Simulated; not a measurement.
# OsSi4P4 at 2 levels of theory: results, times and hardware

The system is a periodic cell of composition OsSi4P4. A run at the r²SCAN level (9 atoms, 8×6×6 k mesh) needed 4.0 min, on 2 threads of an Arm Neoverse N1. Every run below took under five minutes.

Cell: 9 atoms, space group P1, edges of 4.960, 5.632 and 6.186 Å, angles of 85.6°, 68.3° and 70.9°, 16.83 Å³ per atom. Single points with forces and stress, computed with an electronic-structure code. Settings: no spin polarisation.
- PBE (plane waves to 420 eV with PAW; 4×4×4 mesh): 10 s on 1 thread of an Intel Xeon Platinum 8488C (Sapphire Rapids); gap 1.42 eV, pressure 2.1 GPa, largest force 0.218 eV/Å
- r²SCAN (plane waves to 500 eV with PAW; 8×6×6 mesh; also Bader charges and fields on a grid): 4.0 min on 2 threads of an Arm Neoverse N1; gap 1.64 eV, pressure 0.3 GPa, largest force 0.054 eV/Å

No cost ratio is given, since the runs differ in hardware and settings.

The r²SCAN run was launched with `dft run input.yaml --threads 2 --pin off --max-ram 4096MiB --backend cpu --events-out ev --progress --plain --runs-dir out`.

Times are wall-clock times, each measured once on a shared host, where other jobs can slow it. The times of the program are those of a development build of December 2026. Gaps are read on the k mesh, which can miss the band edges. The results hold for the settings shown, and need not be converged.
